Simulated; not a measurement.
# What HF and r²SCAN cost for C2H8BO2

C2H8BO2 (SMILES CC([OH2+])BO) has 13 atoms, and is taken here with a charge of +1 and with spin multiplicity 1. A run at the r²SCAN-D4/def2-SVP level (110 basis functions) finished in 1.6 s, on 2 threads of an Arm Neoverse V2. Every run below took under ten seconds.

Neighbour distances include: C–O 1.50 Å, B–O 1.33 Å, C–C 1.52 Å, B–C 1.61 Å. Single points, computed with an electronic-structure code. Each one ran with 2 threads of an Arm Neoverse V2.

| Method | Basis | Energy (hartree) | Wall time | Notes |
| --- | --- | --- | --- | --- |
| r²SCAN-D4 | def2-SVP (110 functions) | −255.75310 | 1.6 s | no search from other starts |
| HF | STO-3G (33 functions) | −251.40414 | 0.12 s |  |

No cost ratio is given, since the runs differ in settings.

The r²SCAN-D4/def2-SVP run was launched with `dft run input.yaml --threads 2 --pin off --max-ram 4350MiB --events-out events.jsonl --progress --plain --runs-dir runs`.

Each time is the wall time of a single run on a shared host, where other jobs can slow it. The program was a development build of December 2026, and later builds may differ in speed. Unless noted, its times include a search for a lower state from other starts. The results hold for the settings shown, and need not be converged.
